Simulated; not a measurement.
# WH2 at 10 levels of theory: results, times and hardware

WH2 has 3 atoms, and is taken here with a charge of +1 and with spin multiplicity 2. A run at the CCSD(T)/def2-SVP level (42 basis functions) took 25 s, on 1 thread of an AMD EPYC 7R13 (Zen 3). Every run below took under five minutes.

Neighbour distances: W–H 1.69 Å. Single points, computed with an electronic-structure code. Settings: def2-SVP (42 functions); core potential. Each run used 1 thread of an AMD EPYC 7R13 (Zen 3).

| Method | Energy (hartree) | Correlation energy (hartree) | Wall time | Notes |
| --- | --- | --- | --- | --- |
| BLYP | −67.79683 | – | 31 s | unrestricted |
| PBE | −67.83681 | – | 28 s | unrestricted |
| r²SCAN | −67.84016 | – | 52 s | unrestricted; also forces |
| HF | −67.15044 | – | 2.1 s | unrestricted |
| B3LYP | −67.83813 | – | 13 s | unrestricted |
| PBE0 | −67.79408 | – | 15 s | unrestricted; also forces |
| ωB97M-V | −67.70199 | – | 75 s | unrestricted; also forces |
| B2PLYP | −67.59792 | – | 15 s | 4 frozen orbitals; unrestricted |
| RPA@PBE | −67.36064 | −0.23001 | 19 s | 4 frozen orbitals; unrestricted |
| CCSD(T) | −67.25868 | −0.14665 | 25 s | 4 frozen orbitals; restricted open-shell; also forces |

No ratio to PBE is drawn for the higher levels, because of different settings or searches for a lower state. ⟨S²⟩ of the unrestricted determinant reaches 1.75, against 0.75 for a pure spin state.

The CCSD(T) run was launched with `dft run in.yaml --threads 1 --pin off --events-out ev --progress --plain --max-ram 4096MiB --backend cpu`.

Each time is the wall time of a single run on a host shared with other jobs, which makes it rough. The times of the program are those of a development build of December 2026. Unless noted, its times include a search for a lower state from other starts. Results belong to these settings; their convergence is not shown here.
